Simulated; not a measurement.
# How long does PBE0 take for C5H4N2Se?

C5H4N2Se (SMILES Cc1nc[se]c1C#N) has 12 atoms, and is taken here as neutral and with spin multiplicity 3, which need not be its ground state. A run at the PBE0/def2-SVPD level (213 basis functions) finished in 11 s, on 4 threads of an Arm Neoverse V1. Every run below took under a minute.

Neighbour distances: C–Se 1.88 to 1.89 Å, C–N 1.16 to 1.37 Å, C–C 1.39 to 1.50 Å, C–H 1.09 to 1.10 Å. Single point, run with an electronic-structure code. Settings: def2-SVPD (213 functions); unrestricted. PBE0 took 11 s on 4 threads of an Arm Neoverse V1. Result: energy −2702.72156 hartree.

Another geometry was used too. Neighbour distances: C–Se 1.88 Å, C–N 1.15 to 1.35 Å, C–C 1.38 to 1.49 Å, C–H 1.08 to 1.09 Å. Single point, run with an electronic-structure code. Settings: def2-SVP (150 functions); unrestricted; no search from other starts. r²SCAN-D4 took 4.8 s on 4 threads of an Arm Neoverse V1. Result: energy −2703.17172 hartree.

The PBE0/def2-SVPD run was launched with `dft run input.yaml --threads 4 --pin off --max-ram 7830MiB --events-out events.jsonl --progress --plain --runs-dir runs`.

Each time is the wall time of a single run on a host shared with other jobs, which makes it rough. The program was a development build of December 2026, and later builds may differ in speed. Unless noted, its times include a search for a lower state from other starts. The results hold for the settings shown, and need not be converged.
